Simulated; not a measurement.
# CH3OSi2 at 6 levels of theory: results, times and hardware

CH3OSi2 (SMILES O=C[SiH]=[SiH-]) has 7 atoms, and is taken here with a charge of −1 and with spin multiplicity 1. A run at the CCSD(T)/def2-TZVPPD level (224 basis functions) finished in 38 s, on 2 threads of an Intel Xeon 6975P-C (Granite Rapids). Every run below took under a minute.

Neighbour distances include: Si–Si 2.20 Å, Si–C 1.88 Å, C–O 1.22 Å, Si–H 1.50 to 1.54 Å. Single points, computed with an electronic-structure code. Settings: def2-TZVPPD (224 functions). Each one ran with 2 threads of an Intel Xeon 6975P-C (Granite Rapids).

| Method | Energy (hartree) | Correlation energy (hartree) | HOMO–LUMO gap (eV) | Wall time | Notes |
| --- | --- | --- | --- | --- | --- |
| PBE-D4 | −693.75652 | – | – | 1.6 s |  |
| r²SCAN-D4 | −694.05458 | – | – | 2.6 s |  |
| B3LYP-D4 | −694.22167 | – | – | 2.5 s |  |
| PBE0-D4 | −693.79851 | – | 3.42 | 2.5 s |  |
| ωB97M-V | −694.07916 | – | – | 6.0 s |  |
| CCSD(T) | −693.05479 | −0.70616 | – | 38 s | 12 frozen orbitals |

With matching settings and hardware, r²SCAN-D4 took about 1.6 times as long as PBE-D4, ωB97M-V about 3.6 times and CCSD(T) about 23 times.

The CCSD(T) run was launched with `dft run in.yaml --threads 2 --pin off --events-out ev --progress --plain --max-ram 4352MiB`.

Times are wall-clock times, each measured once on a shared host, where other jobs can slow it. The program was a development build of December 2026, and later builds may differ in speed. Unless noted, its times include a search for a lower state from other starts. Results belong to these settings; their convergence is not shown here.
